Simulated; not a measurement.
# How long does CCSD(T) take for BSnH5O?

BSnH5O (SMILES [BH2][SnH2][OH]) has 8 atoms, and is taken here as neutral and with spin multiplicity 1. A run at the CCSD(T)/def2-TZVPP level (182 basis functions) needed 57 s, on 2 threads of an Arm Neoverse V2. Every run below took under a minute.

Neighbour distances include: Sn–O 1.98 Å, B–Sn 2.25 Å, Sn–H 1.70 to 1.72 Å, O–H 0.96 Å. Single points, run with an electronic-structure code. Settings: core potential. Each run used 2 threads of an Arm Neoverse V2.

| Method | Basis | Energy (hartree) | Correlation energy (hartree) | HOMO–LUMO gap (eV) | Dipole (D) | Wall time | Notes |
| --- | --- | --- | --- | --- | --- | --- | --- |
| LDA | def2-TZVPP (182 functions) | −316.16354 | – | 2.39 | – | 1.0 s |  |
| BLYP-D4 | def2-TZVPP (182 functions) | −317.29906 | – | 2.58 | – | 1.8 s |  |
| B97M-V | def2-TZVPP (182 functions) | −317.36867 | – | 3.20 | – | 6.5 s |  |
| r²SCAN-D4 | def2-TZVPP (182 functions) | −317.40002 | – | 3.18 | 2.29 | 3.8 s | also forces |
| CAM-B3LYP-D4 | def2-TZVPP (182 functions) | −317.32253 | – | 7.42 | – | 2.4 s |  |
| HSE06-D4 | def2-TZVPP (182 functions) | −317.25531 | – | 4.16 | – | 2.2 s |  |
| PBE0-D4 | def2-TZVPP (182 functions) | −317.26324 | – | 4.94 | – | 1.8 s |  |
| PBE-QIDH | def2-TZVPP (182 functions) | −317.05093 | – | – | – | 3.9 s | 6 frozen orbitals |
| MP2 | def2-QZVPP (346 functions) | −316.73909 | −0.91781 | – | – | 12 s | 6 frozen orbitals |
| RPA@PBE | def2-TZVPP (182 functions) | −316.84144 | −1.07276 | – | – | 6.0 s | 6 frozen orbitals |
| CCSD(T) | def2-TZVPP (182 functions) | −316.53745 | −0.72353 | – | – | 57 s | 6 frozen orbitals |

With matching settings and hardware, PBE-QIDH/def2-TZVPP took about 3.9 times as long as LDA/def2-TZVPP, RPA@PBE/def2-TZVPP about 6.0 times and CCSD(T)/def2-TZVPP about 57 times. No ratio to LDA/def2-TZVPP is drawn for r²SCAN-D4/def2-TZVPP or MP2/def2-QZVPP, since the runs differ in settings.

The CCSD(T)/def2-TZVPP run was launched with `dft run in.yaml --threads 2 --pin off --events-out ev --progress --plain --max-ram 4352MiB`.

Each time is the wall time of a single run on a host shared with other jobs, which makes it rough. The program was a development build of December 2026, and later builds may differ in speed. Unless noted, its times include a search for a lower state from other starts. Results belong to these settings; their convergence is not shown here.
